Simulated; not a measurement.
The cost of calculations on Si2F

Si2F has 3 atoms, and is taken here with a charge of +1 and with spin multiplicity 1. A run at the CCSD(T)/def2-QZVPP level (197 basis functions) finished in 33 s, on 1 thread of an Arm Neoverse V1. Every run below took under a minute.

Neighbour distances: Si–Si 2.13 Å, Si–F 1.59 Å. Single points, run with an electronic-structure code.

Method   Basis                       Energy (hartree)  Correlation energy (hartree)  Wall time  Hardware                   Notes
PBE      cc-pVDZ (50 functions)      −678.07126        –                             5.5 s      1 thread, Arm Neoverse V2  unrestricted
r²SCAN   cc-pVDZ (50 functions)      −678.35733        –                             21 s       1 thread, Arm Neoverse V2  unrestricted
HF       cc-pVDZ (50 functions)      −676.95785        –                             2.0 s      1 thread, Arm Neoverse V2  unrestricted
HSE06    cc-pVDZ (50 functions)      −678.09764        –                             6.5 s      1 thread, Arm Neoverse V2  unrestricted
PBE0     cc-pVDZ (50 functions)      −678.11351        –                             6.0 s      1 thread, Arm Neoverse V2  unrestricted
ωB97M-V  cc-pVDZ (50 functions)      −678.39391        –                             23 s       1 thread, Arm Neoverse V2  unrestricted
B2PLYP   cc-pVDZ (50 functions)      −678.13500        –                             5.5 s      1 thread, Arm Neoverse V2  11 frozen orbitals; unrestricted
MP2      aug-cc-pVDZ (77 functions)  −677.28592        −0.34656                      3.0 s      1 thread, Arm Neoverse V2  11 frozen orbitals
RPA@PBE  cc-pVDZ (50 functions)      −677.45413        −0.52943                      8.0 s      1 thread, Arm Neoverse V2  11 frozen orbitals; unrestricted
CCSD(T)  cc-pVDZ (50 functions)      −677.29293        −0.37089                      1.1 s      1 thread, Arm Neoverse V2  11 frozen orbitals
CCSD(T)  def2-QZVPP (197 functions)  −677.50916        −0.49824                      33 s       1 thread, Arm Neoverse V1  11 frozen orbitals

No ratio to PBE/cc-pVDZ is drawn for the higher levels, because of different hardware or settings or searches for a lower state. ⟨S²⟩ of the unrestricted determinant reaches 1.02, against 0.00 for a pure spin state.

The CCSD(T)/def2-QZVPP run was launched with:
    dft run in.yaml --threads 1 --pin off --events-out ev --progress --plain --max-ram 2393MiB

Times are wall-clock times, each measured once on a host shared with other jobs, which makes it rough. The times of the program are those of a development build of December 2026. Unless noted, its times include a search for a lower state from other starts. Results belong to these settings; their convergence is not shown here.
